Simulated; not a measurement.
# C3H8AlF: results and run times by method

C3H8AlF (SMILES CC[CH2][AlH][F]) has 13 atoms, and is taken here as neutral and with spin multiplicity 1. A run at the CCSD(T)/def2-TZVPP level (278 basis functions) took 3.6 min, on 4 threads of an Arm Neoverse V1.

Neighbour distances include: Al–F 1.65 Å, Al–C 1.95 Å, C–C 1.52 to 1.53 Å, Al–H 1.58 Å. Single points, run with an electronic-structure code. Hardware for each run: 4 threads of an Arm Neoverse V1.

| Method | Basis | Energy (hartree) | Correlation energy (hartree) | HOMO–LUMO gap (eV) | Dipole (D) | Wall time | Notes |
| --- | --- | --- | --- | --- | --- | --- | --- |
| PBE-D4 | def2-TZVPP (278 functions) | −461.17730 | – | 4.92 | 1.86 | 2.9 s | also forces |
| r²SCAN-D4 | def2-TZVPP (278 functions) | −461.43546 | – | 5.53 | 1.85 | 5.5 s | also forces |
| PBE0-D4 | def2-TZVPP (278 functions) | −461.22436 | – | 6.96 | – | 3.2 s |  |
| ωB97M-V | def2-TZVPP (278 functions) | −461.46369 | – | 10.71 | 1.84 | 13 s | also forces |
| ωB97X-V | def2-TZVPP (278 functions) | −461.47256 | – | 11.20 | – | 9.0 s |  |
| B2PLYP | def2-TZVPP (278 functions) | −461.29482 | – | – | – | 6.0 s | 9 frozen orbitals |
| MP2 | def2-QZVPP (538 functions) | −460.73543 | −0.92466 | – | – | 28 s | 9 frozen orbitals |
| CCSD(T) | def2-TZVPP (278 functions) | −460.72972 | −0.93698 | – | – | 3.6 min | 9 frozen orbitals |

With matching settings and hardware, r²SCAN-D4/def2-TZVPP took about 1.9 times as long as PBE-D4/def2-TZVPP, and ωB97M-V/def2-TZVPP about 4.4 times. No ratio to PBE-D4/def2-TZVPP is drawn for the other higher levels, since the runs differ in settings.

The CCSD(T)/def2-TZVPP run was launched with `dft run in.yaml --threads 4 --pin off --events-out ev --progress --plain --max-ram 10444MiB`.

Times are wall-clock times, each measured once on a shared host, where other jobs can slow it. The program was a development build of December 2026, and later builds may differ in speed. Unless noted, its times include a search for a lower state from other starts. Results belong to these settings; their convergence is not shown here.
